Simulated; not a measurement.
The cost of calculations on C2H6OSn

C2H6OSn has 10 atoms, and is taken here as neutral and with spin multiplicity 1. A run at the CCSD(T)/def2-TZVPP level (227 basis functions) took 2.4 min, on 4 threads of an Arm Neoverse V1. Every run below took under five minutes.

Neighbour distances include: Sn–O 2.01 Å, Sn–C 2.68 Å, C–C 1.34 Å, Sn–H 1.78 Å. Single points, computed with an electronic-structure code. Settings: core potential. Hardware for each run: 4 threads of an Arm Neoverse V1.

Method     Basis                       Energy (hartree)  Correlation energy (hartree)  HOMO–LUMO gap (eV)  Dipole (D)  Wall time  Notes
PBE-D4     def2-TZVPP (227 functions)  −369.20967        –                             3.21                2.23        2.1 s      also forces
r²SCAN-D4  def2-TZVPP (227 functions)  −369.39039        –                             3.58                2.36        4.3 s      also forces
B3LYP-D4   def2-TZVPP (227 functions)  −369.49228        –                             4.63                2.48        3.8 s      also forces
PBE0-D4    def2-TZVPP (227 functions)  −369.22319        –                             4.97                –           2.5 s
ωB97X-V    def2-TZVPP (227 functions)  −369.32136        –                             9.03                –           7.0 s
B2PLYP     def2-TZVPP (227 functions)  −369.06269        –                             –                   –           4.9 s      7 frozen orbitals
MP2        def2-QZVPP (433 functions)  −368.65795        −1.16466                      –                   –           18 s       7 frozen orbitals
CCSD(T)    def2-TZVPP (227 functions)  −368.44741        −0.96392                      –                   –           2.4 min    7 frozen orbitals

With matching settings and hardware, r²SCAN-D4/def2-TZVPP took about 2.0 times as long as PBE-D4/def2-TZVPP, and B3LYP-D4/def2-TZVPP about 1.8 times. No ratio to PBE-D4/def2-TZVPP is drawn for the other higher levels, since the runs differ in settings.

The CCSD(T)/def2-TZVPP run was launched with:
    dft run in.yaml --threads 4 --pin off --events-out ev --progress --plain --max-ram 10444MiB

Each time is the wall time of a single run on a host shared with other jobs, which makes it rough. The times of the program are those of a development build of December 2026. Unless noted, its times include a search for a lower state from other starts. Results belong to these settings; their convergence is not shown here.
